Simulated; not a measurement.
# Timings for C2H5Sn: HF and r²SCAN

C2H5Sn (SMILES C[CH]=[SnH-]) has 8 atoms, and is taken here with a charge of −1 and with spin multiplicity 1. A run at the r²SCAN-D4/def2-SVPD level (112 basis functions) took 1.5 s, on 2 threads of an Arm Neoverse V2. Every run below took under ten seconds.

Neighbour distances: Sn–C 2.03 Å, C–C 1.50 Å, Sn–H 1.87 Å, C–H 1.09 to 1.10 Å. Single points, computed with an electronic-structure code. Each one ran with 2 threads of an Arm Neoverse V2.
- r²SCAN-D4 (def2-SVPD, 112 functions; no search from other starts; core potential): 1.5 s; energy −293.46007 hartree
- HF (STO-3G, 42 functions): 0.24 s; energy −6040.74921 hartree

No ratio is drawn from the two times, since the runs differ in settings.

The r²SCAN-D4/def2-SVPD run was launched with `dft run input.yaml --threads 2 --pin off --max-ram 4350MiB --events-out events.jsonl --progress --plain --runs-dir runs`.

Each time is the wall time of a single run on a host shared with other jobs, which makes it rough. The program was a development build of December 2026, and later builds may differ in speed. Unless noted, its times include a search for a lower state from other starts. Results belong to these settings; their convergence is not shown here.
